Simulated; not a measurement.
C3H11OSi at 2 levels of theory: results, times and hardware

C3H11OSi (SMILES C[OH+][SiH](C)C) has 16 atoms, and is taken here with a charge of +1 and with spin multiplicity 3, which need not be its ground state. A run at the PBE0/def2-SVPD level (195 basis functions) finished in 68 s, on 2 threads of an Intel Xeon at 2.5 GHz (Skylake/Cascade Lake).

Neighbour distances include: Si–O 1.86 Å, Si–C 1.84 Å, C–O 1.45 Å, Si–H 1.48 Å. Single point, computed with an electronic-structure code. Settings: def2-SVPD (195 functions); unrestricted. PBE0 took 68 s on 2 threads of an Intel Xeon at 2.5 GHz (Skylake/Cascade Lake). Result: energy −484.59143 hartree.

Another geometry was used too. Neighbour distances include: Si–O 1.91 Å, Si–C 1.88 to 1.89 Å, C–O 1.43 Å, Si–H 1.46 Å. Single point, run with an electronic-structure code. Settings: def2-SVP (129 functions); unrestricted; no search from other starts. r²SCAN-D4 took 8.7 s on 2 threads of an Intel Xeon at 2.5 GHz (Skylake/Cascade Lake). Result: energy −484.79721 hartree.

The PBE0/def2-SVPD run was launched with:
    dft run input.yaml --threads 2 --pin off --max-ram 4350MiB --events-out events.jsonl --progress --plain --runs-dir runs

Times are wall-clock times, each measured once on a shared host, where other jobs can slow it. The program was a development build of December 2026, and later builds may differ in speed. Unless noted, its times include a search for a lower state from other starts. The results hold for the settings shown, and need not be converged.
